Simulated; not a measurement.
How long does CCSD(T) take for C5H6FN?

C5H6FN (SMILES Cc1[nH]ccc1F) has 13 atoms, and is taken here as neutral and with spin multiplicity 1. A run at the CCSD(T)/def2-SVP level (128 basis functions) finished in 48 s, on 2 threads of an Intel Xeon at 2.5 GHz (Skylake/Cascade Lake). Every run below took under a minute.

Neighbour distances include: C–F 1.34 Å, C–N 1.37 to 1.38 Å, C–C 1.38 to 1.49 Å, N–H 1.01 Å. Single points, computed with an electronic-structure code. Each run used 2 threads of an Intel Xeon at 2.5 GHz (Skylake/Cascade Lake).

Method   Basis                       Energy (hartree)  Correlation energy (hartree)  Wall time  Notes
MP2      def2-TZVPP (301 functions)  −348.08996        −1.25922                      24 s       7 frozen orbitals
CCSD(T)  def2-SVP (128 functions)    −347.52640        −1.09176                      48 s       7 frozen orbitals

No ratio is drawn from the two times, since the runs differ in settings.

Another geometry was used too. Neighbour distances include: C–F 1.35 Å, C–N 1.36 to 1.37 Å, C–C 1.37 to 1.49 Å, N–H 1.01 Å. Single point, computed with an electronic-structure code. Settings: def2-SVP (128 functions); no search from other starts. r²SCAN-D4 took 4.8 s on 2 threads of an Intel Xeon at 2.5 GHz (Skylake/Cascade Lake). Result: energy −348.27711 hartree, HOMO–LUMO gap 5.32 eV.

The CCSD(T)/def2-SVP run was launched with:
    dft run input.yaml --threads 2 --pin off --max-ram 5220MiB --events-out events.jsonl --progress --plain --runs-dir runs

Times are wall-clock times, each measured once on a shared host, where other jobs can slow it. The times of the program are those of a development build of December 2026. Unless noted, its times include a search for a lower state from other starts. The results hold for the settings shown, and need not be converged.
